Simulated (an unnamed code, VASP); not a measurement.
# InSe: results and run times by method

The system is a crystal of composition InSe. A run at the G₀W₀@PBEsol level (4 atoms, 4×4×4 k mesh) finished in 77 s in the unnamed code, on one NVIDIA H100 GPU and 2 threads of an AMD EPYC 7R13 (Zen 3).

Cell: 4 atoms, space group C2/m, edges of 6.178, 6.178 and 5.073 Å, angles of 108.7°, 108.7° and 38.8°, 28.56 Å³ per atom. Single points, run with the unnamed code. Settings: no spin polarisation.

| Method | Basis | k mesh | Gap (eV) | Pressure (GPa) | Largest force (eV/Å) | Wall time | Hardware | Notes |
| --- | --- | --- | --- | --- | --- | --- | --- | --- |
| PBE | PAW, 420 eV | 7×7×6 | 1.14 | 1.5 | 0.240 | 23 s | 2 threads, Intel Xeon at 2.7 GHz | also forces, stress and bands on a path |
| r²SCAN | PAW, 500 eV | 6×6×4 | 1.52 | −0.1 | 0.025 | 22 s | 2 threads, Arm Neoverse N1 | also forces and stress |
| HF | PAW, 420 eV | 4×4×3 | 7.54 | 2.5 | 0.442 | 5.8 min | 2 threads, Arm Neoverse V2 | also forces, stress, bands on a path and fields on a grid |
| B3LYP | PAW, 420 eV | 4×4×3 | 2.41 | 2.5 | 0.072 | 7.2 min | 2 threads, Intel Xeon Platinum 8259CL (Cascade Lake) | also forces, stress, bands on a path and fields on a grid |
| HSE06 | PAW, 420 eV | 4×4×3 | 2.08 | −0.3 | 0.099 | 49 s | 1 × NVIDIA H100 + 2 threads, AMD EPYC 7R13 (Zen 3) | also forces, stress and bands on a path |
| HSE06 | PAW, 420 eV | 6×6×4 | 1.88 | −0.3 | 0.101 | 2.5 min | 1 × NVIDIA H100 + 2 threads, AMD EPYC 7R13 (Zen 3) | also forces, stress and bands on a path |
| PBE0 | PAW, 420 eV | 4×4×3 | 2.71 | −0.5 | 0.119 | 78 s | 1 × NVIDIA H100 + 2 threads, AMD EPYC 7R13 (Zen 3) | also forces, stress and bands on a path |
| G₀W₀@PBEsol | PAW, 420 eV | 4×4×4 | 1.84 | – | – | 77 s | 1 × NVIDIA H100 + 2 threads, AMD EPYC 7R13 (Zen 3) | 846 empty bands; screening to 220 eV; contour deformation |

No ratio to PBE is drawn for the higher levels, since the runs differ in hardware and settings. The 1.84 eV of G₀W₀@PBEsol is a quasiparticle gap; its starting point has 1.12 eV.

The starting cell is the same as above. Relaxations of cell and atoms, run with the unnamed code. Settings: no spin polarisation.

| Method | Basis | k mesh | Relaxed volume (Å³/atom) | Gap (eV) | Wall time | Hardware | Notes |
| --- | --- | --- | --- | --- | --- | --- | --- |
| PBE | PAW, 420 eV | 5×5×5 | 31.51 | 1.12 | 34 s | 2 threads, Intel Xeon Platinum 8488C (Sapphire Rapids) | also fields on a grid |
| r²SCAN | PAW, 500 eV | 8×8×6 | 28.52 | 1.53 | 5.0 min | 2 threads, Arm Neoverse N1 | also fields on a grid |
| HSE06 | PAW, 420 eV | 4×4×4 | 30.03 | 1.83 | 3.5 min | 1 × NVIDIA H100 + 2 threads, AMD EPYC 7R13 (Zen 3) |  |

No ratio to PBE is drawn for r²SCAN or HSE06, since the runs differ in hardware and settings.

The cell is the same as at the start above. Single points, run with VASP 6.6.1. Settings: no spin polarisation.

| Method | Basis | k mesh | Gap (eV) | Pressure (GPa) | Largest force (eV/Å) | Hardware | Notes |
| --- | --- | --- | --- | --- | --- | --- | --- |
| PBE | PAW (In_d, Se), 520 eV | 5×5×5 | 1.23 | 1.5 | 0.248 | 1 MPI rank, AMD EPYC 9R45 (Zen 5) | also forces and stress |
| r²SCAN | PAW (In_d, Se), 550 eV | 6×6×4 | 1.52 | −0.1 | 0.028 | 1 MPI rank, Intel Xeon | also forces and stress |
| HSE06 | PAW (In_d, Se), 520 eV | 4×4×3 | 2.08 | −0.4 | 0.107 | 2 MPI ranks, Intel Xeon Platinum 8488C (Sapphire Rapids) | also forces and stress |
| r²SCAN50 | PAW (In_d, Se), 520 eV | 4×4×3 | 4.29 | −2.7 | 0.489 | 1 × NVIDIA H100 + 1 MPI rank, Intel Xeon Platinum 8481C (Sapphire Rapids) | also forces and stress |
| G₀W₀@PBEsol | PAW (In_d_GW, Se_GW), 500 eV | 4×4×2 | 1.82 | – | – | 4 MPI ranks, Intel Xeon Platinum 8488C (Sapphire Rapids) | 360 bands; screening to 120 eV; PRECFOCK = Fast |

The 1.82 eV of G₀W₀@PBEsol is a quasiparticle gap; its starting point has 1.12 eV.

Each step of the G₀W₀@PBEsol (VASP) run was launched with `mpirun -np 4 vasp_std > vasp.out`.

Times are wall-clock times, each measured once on a shared host, where other jobs can slow it. Other jobs may have used the GPU too. The unnamed code was a development build of December 2026, and later builds may differ in speed. Gaps are read on the k mesh, which can miss the band edges. Results belong to these settings; their convergence is not shown here.
